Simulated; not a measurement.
# How long does CCSD(T) take for CH2ClMg?

CH2ClMg has 5 atoms, and is taken here with a charge of +1 and with spin multiplicity 1. A run at the CCSD(T)/def2-TZVPP level (133 basis functions) finished in 11 s, on 2 threads of an Arm Neoverse V2.

Neighbour distances: Mg–Cl 2.13 Å, Mg–C 2.22 Å, C–H 1.10 Å. Single points, run with an electronic-structure code. Settings: def2-TZVPP (133 functions). Each run used 2 threads of an Arm Neoverse V2.
- PBE-D4: 2.7 s; energy −698.92140 hartree
- r²SCAN-D4: 5.5 s; energy −699.20800 hartree
- B3LYP-D4: 2.4 s; energy −699.33619 hartree
- PBE0-D4: 1.5 s; energy −698.98283 hartree, HOMO–LUMO gap 1.55 eV
- ωB97M-V: 4.4 s; energy −699.24110 hartree
- CCSD(T) (7 frozen orbitals): 11 s; energy −698.46255 hartree, correlation energy −0.55863 hartree

With matching settings and hardware, r²SCAN-D4 took about 2.0 times as long as PBE-D4, ωB97M-V about 1.6 times and CCSD(T) about 4.1 times.

The CCSD(T) run was launched with `dft run in.yaml --threads 2 --pin off --events-out ev --progress --plain --max-ram 4352MiB`.

Each time is the wall time of a single run on a shared host, where other jobs can slow it. The program was a development build of December 2026, and later builds may differ in speed. Unless noted, its times include a search for a lower state from other starts. Results belong to these settings; their convergence is not shown here.
